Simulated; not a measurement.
# MgFe2O3 at 2 levels of theory: results, times and hardware

The system is a crystal of composition MgFe2O3. A run at the r²SCAN level (6 atoms, 8×8×8 k mesh) needed 56 s, on 1 thread of an Arm Neoverse V2. Every run below took under a minute.

Cell: 6 atoms, space group I4/mmm, edges of 6.779 Å, angles of 154.6°, 154.6° and 36.2°, 9.53 Å³ per atom. Single points with forces, stress and populations, run with an electronic-structure code. Settings: an 8×8×8 k mesh; spin-polarised. Each run used 1 thread of an Arm Neoverse V2.

| Method | Basis | Gap (eV) | Pressure (GPa) | Largest force (eV/Å) | Net moment (μB) | Wall time |
| --- | --- | --- | --- | --- | --- | --- |
| PBE | PAW, 420 eV | none | 6.3 | 0.119 | 8.00 | 21 s |
| r²SCAN | PAW, 500 eV | none | 0.4 | – | 8.00 | 56 s |

No cost ratio is given, since the runs differ in settings.

The r²SCAN run was launched with `dft run input.yaml --threads 1 --pin off --max-ram 3072MiB --backend cpu --events-out ev --progress --plain --runs-dir out`.

Times are wall-clock times, each measured once on a shared host, where other jobs can slow it. The program was a development build of December 2026, and later builds may differ in speed. Some runs may not have reached the lowest state. Results belong to these settings; their convergence is not shown here.
